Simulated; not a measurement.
# C2H7AlOS at 12 levels of theory: results, times and hardware

C2H7AlOS has 12 atoms, and is taken here as neutral and with spin multiplicity 1. A run at the CCSD(T)/def2-TZVPP level (275 basis functions) took 60 s, on 8 threads of a virtual AMD Turin. Every run below took under five minutes.

Neighbour distances include: Al–S 2.04 Å, Al–O 1.94 Å, Al–C 1.94 Å, C–O 1.43 Å. The geometry need not be a minimum. Single points, run with an electronic-structure code. Hardware for each run: 8 threads of a virtual AMD Turin.

| Method | Basis | Energy (hartree) | Correlation energy (hartree) | HOMO–LUMO gap (eV) | Wall time | Notes |
| --- | --- | --- | --- | --- | --- | --- |
| BLYP-D4 | def2-TZVPP (275 functions) | −796.36871 | – | – | 1.7 s |  |
| PBE-D4 | def2-TZVPP (275 functions) | −795.91510 | – | – | 1.5 s |  |
| B97M-V | def2-TZVPP (275 functions) | −796.23058 | – | – | 4.6 s |  |
| r²SCAN-D4 | def2-TZVPP (275 functions) | −796.27262 | – | – | 2.4 s |  |
| HF | STO-3G (40 functions) | −784.91389 | – | – | 0.30 s |  |
| B3LYP-D4 | def2-TZVPP (275 functions) | −796.47210 | – | – | 1.8 s |  |
| PBE0-D4 | def2-TZVPP (275 functions) | −795.98371 | – | 5.62 | 2.0 s |  |
| ωB97M-V | def2-TZVPP (275 functions) | −796.29957 | – | – | 4.9 s |  |
| PBE-QIDH | def2-TZVPP (275 functions) | −795.78255 | – | – | 3.6 s | 13 frozen orbitals |
| MP2 | def2-QZVPP (521 functions) | −795.20073 | −0.91329 | – | 13 s | 13 frozen orbitals |
| RPA@PBE | def2-TZVPP (275 functions) | −795.61596 | −1.41285 | – | 3.5 s | 13 frozen orbitals |
| CCSD(T) | def2-TZVPP (275 functions) | −795.19594 | −0.93422 | – | 60 s | 13 frozen orbitals |

With matching settings and hardware, PBE-QIDH/def2-TZVPP took about 2.5 times as long as PBE-D4/def2-TZVPP, RPA@PBE/def2-TZVPP about 2.4 times and CCSD(T)/def2-TZVPP about 41 times. No ratio to PBE-D4/def2-TZVPP is drawn for MP2/def2-QZVPP, since the runs differ in settings.

The CCSD(T)/def2-TZVPP run was launched with `dft run in.yaml --threads 8 --pin off --events-out ev --progress --plain --max-ram 19148MiB`.

Times are wall-clock times, each measured once on a host shared with other jobs, which makes it rough. The program was a development build of December 2026, and later builds may differ in speed. Unless noted, its times include a search for a lower state from other starts. Results belong to these settings; their convergence is not shown here.
